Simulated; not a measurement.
How long does MP2 take for C3H9N6Pr?

C3H9N6Pr has 19 atoms, and is taken here as neutral and with spin multiplicity 3, which need not be its ground state. A run at the MP2/def2-SVP level (249 basis functions) needed 3.1 min, on 4 threads of an Arm Neoverse V2, building on an earlier run.

Neighbour distances include: Pr–N 2.46 to 2.47 Å, Pr–C 2.86 to 2.87 Å, C–N 1.33 Å, N–H 1.02 Å. Single points, run with an electronic-structure code. Settings: unrestricted; no search from other starts; core potential; started from an earlier run. Each one ran with 4 threads of an Arm Neoverse V2.

Method     Basis                      Energy (hartree)  Correlation energy (hartree)  Wall time  Notes
PBE-D4     def2-SVP (249 functions)   −964.52201        –                             43 s
r²SCAN-D4  def2-TZVP (426 functions)  −965.41820        –                             5.3 min
PBE0-D4    def2-SVP (249 functions)   −964.50749        –                             2.0 min
B2PLYP     def2-TZVP (426 functions)  −964.96251        –                             15 min     13 frozen orbitals; also forces
MP2        def2-SVP (249 functions)   −963.00890        −2.24033                      3.1 min    13 frozen orbitals

No ratio to PBE-D4/def2-SVP is drawn for the higher levels, because of different settings or a start from an earlier run.

The MP2/def2-SVP run was launched with:
    dft run in.yaml --threads 4 --pin off --events-out ev --progress --plain --max-ram 6963MiB

Each time is the wall time of a single run on a shared host, where other jobs can slow it. The times of the program are those of a development build of December 2026. The results hold for the settings shown, and need not be converged.
